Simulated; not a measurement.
# Timings for C2H10NO4Ta: LDA, CCSD(T) and more

C2H10NO4Ta has 18 atoms, and is taken here as neutral and with spin multiplicity 1. A run at the CCSD(T)/def2-TZVPP level (413 basis functions) needed 30 s, on one NVIDIA H100 GPU and 4 threads of an AMD EPYC 7R13 (Zen 3).

Neighbour distances include: Ta–O 1.93 to 1.95 Å, Ta–N 1.97 Å, Ta–C 3.01 to 3.02 Å, C–N 1.45 Å. Single points, computed with an electronic-structure code. Settings: core potential. Each run used one NVIDIA H100 GPU and 4 threads of an AMD EPYC 7R13 (Zen 3).

| Method | Basis | Energy (hartree) | Correlation energy (hartree) | HOMO–LUMO gap (eV) | Dipole (D) | Wall time | Notes |
| --- | --- | --- | --- | --- | --- | --- | --- |
| LDA | def2-TZVPP (413 functions) | −491.89074 | – | 3.65 | – | 8.0 s |  |
| BLYP-D4 | def2-TZVPP (413 functions) | −495.24973 | – | 3.74 | – | 8.0 s |  |
| B97M-V | def2-TZVPP (413 functions) | −495.25064 | – | 4.31 | – | 6.5 s |  |
| r²SCAN-D4 | def2-TZVPP (413 functions) | −495.16091 | – | 4.21 | 0.26 | 7.5 s | also forces |
| BHLYP-D4 | def2-TZVPP (413 functions) | −494.99731 | – | 8.28 | – | 3.4 s |  |
| HSE06-D4 | def2-TZVPP (413 functions) | −494.83341 | – | 5.20 | – | 3.9 s |  |
| PBE0-D4 | def2-TZVPP (413 functions) | −494.85653 | – | 5.98 | – | 8.0 s |  |
| B2PLYP | def2-TZVPP (413 functions) | −494.92549 | – | – | – | 6.5 s | 7 frozen orbitals |
| MP2 | def2-QZVPP (780 functions) | −494.42187 | −2.12131 | – | – | 7.0 s | 7 frozen orbitals |
| RPA@PBE | def2-TZVPP (413 functions) | −495.15056 | −2.99572 | – | – | 9.5 s | 7 frozen orbitals |
| CCSD(T) | def2-TZVPP (413 functions) | −494.32957 | −2.05023 | – | – | 30 s | 7 frozen orbitals |

No ratio to LDA/def2-TZVPP is drawn for the higher levels, because of different settings or a GPU on a shared host.

The CCSD(T)/def2-TZVPP run was launched with `dft run in.yaml --threads 4 --pin off --events-out ev --progress --plain --max-ram 66560MiB --backend cuda --devices 0, --max-vram 37GiB`.

Times are wall-clock times, each measured once on a host shared with other jobs, which makes it rough. Other jobs may have used the GPU too. The times of the program are those of a development build of December 2026. Unless noted, its times include a search for a lower state from other starts. The results hold for the settings shown, and need not be converged.
